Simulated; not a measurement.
# How long does CCSD(T) take for CH5BClFSSi?

CH5BClFSSi has 11 atoms, and is taken here as neutral and with spin multiplicity 1. A run at the CCSD(T)/def2-TZVPP level (289 basis functions) finished in 6.6 min, on 4 threads of an Arm Neoverse V1. Every run below took under ten minutes.

Neighbour distances include: Si–Cl 2.06 Å, Si–S 2.68 Å, C–S 1.88 Å, B–S 2.02 Å. Single points, run with an electronic-structure code. Hardware for each run: 4 threads of an Arm Neoverse V1.

| Method | Basis | Energy (hartree) | Correlation energy (hartree) | HOMO–LUMO gap (eV) | Dipole (D) | Wall time | Notes |
| --- | --- | --- | --- | --- | --- | --- | --- |
| PBE-D4 | def2-TZVPP (289 functions) | −1313.12750 | – | 4.32 | 3.73 | 3.9 s | also forces |
| r²SCAN-D4 | def2-TZVPP (289 functions) | −1313.65152 | – | 4.80 | 3.80 | 8.5 s | also forces |
| PBE0-D4 | def2-TZVPP (289 functions) | −1313.23390 | – | 6.46 | – | 7.0 s |  |
| ωB97M-V | def2-TZVPP (289 functions) | −1313.68690 | – | 10.51 | 3.84 | 21 s | also forces |
| ωB97X-V | def2-TZVPP (289 functions) | −1313.58849 | – | 10.90 | – | 15 s |  |
| B2PLYP | def2-TZVPP (289 functions) | −1313.31212 | – | – | – | 10 s | 18 frozen orbitals |
| MP2 | def2-QZVPP (531 functions) | −1312.11448 | −1.10854 | – | – | 50 s | 18 frozen orbitals |
| CCSD(T) | def2-TZVPP (289 functions) | −1312.09468 | −1.12865 | – | – | 6.6 min | 18 frozen orbitals |

With matching settings and hardware, r²SCAN-D4/def2-TZVPP took about 2.2 times as long as PBE-D4/def2-TZVPP, and ωB97M-V/def2-TZVPP about 5.4 times. No ratio to PBE-D4/def2-TZVPP is drawn for the other higher levels, since the runs differ in settings.

The CCSD(T)/def2-TZVPP run was launched with `dft run in.yaml --threads 4 --pin off --events-out ev --progress --plain --max-ram 10444MiB`.

Times are wall-clock times, each measured once on a host shared with other jobs, which makes it rough. The times of the program are those of a development build of December 2026. Unless noted, its times include a search for a lower state from other starts. The results hold for the settings shown, and need not be converged.
